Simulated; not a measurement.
# What HF and r²SCAN cost for ZnInSiH4

ZnInSiH4 has 7 atoms, and is taken here with a charge of +1 and with spin multiplicity 1. A run at the r²SCAN-D4/def2-SVP level (95 basis functions) needed 1.7 s, on 2 threads of an Intel Xeon 6975P-C (Granite Rapids).

Neighbour distances: Zn–Si 2.87 Å, Zn–H 1.48 to 1.55 Å, Si–H 1.49 to 1.50 Å. No bond of normal length joins In and ZnSiH4, which come within 2.81 Å. Single points, run with an electronic-structure code. Hardware for each run: 2 threads of an Intel Xeon 6975P-C (Granite Rapids).

| Method | Basis | Energy (hartree) | HOMO–LUMO gap (eV) | Wall time | Notes |
| --- | --- | --- | --- | --- | --- |
| r²SCAN-D4 | def2-SVP (95 functions) | −2260.78129 | 2.14 | 1.7 s | no search from other starts; core potential |
| HF | STO-3G (58 functions) | −7727.80081 | – | 2.1 s |  |

No ratio is drawn from the two times, since the runs differ in settings.

The r²SCAN-D4/def2-SVP run was launched with `dft run input.yaml --threads 2 --pin off --max-ram 4350MiB --events-out events.jsonl --progress --plain --runs-dir runs`.

Each time is the wall time of a single run on a shared host, where other jobs can slow it. The times of the program are those of a development build of December 2026. Unless noted, its times include a search for a lower state from other starts. Results belong to these settings; their convergence is not shown here.
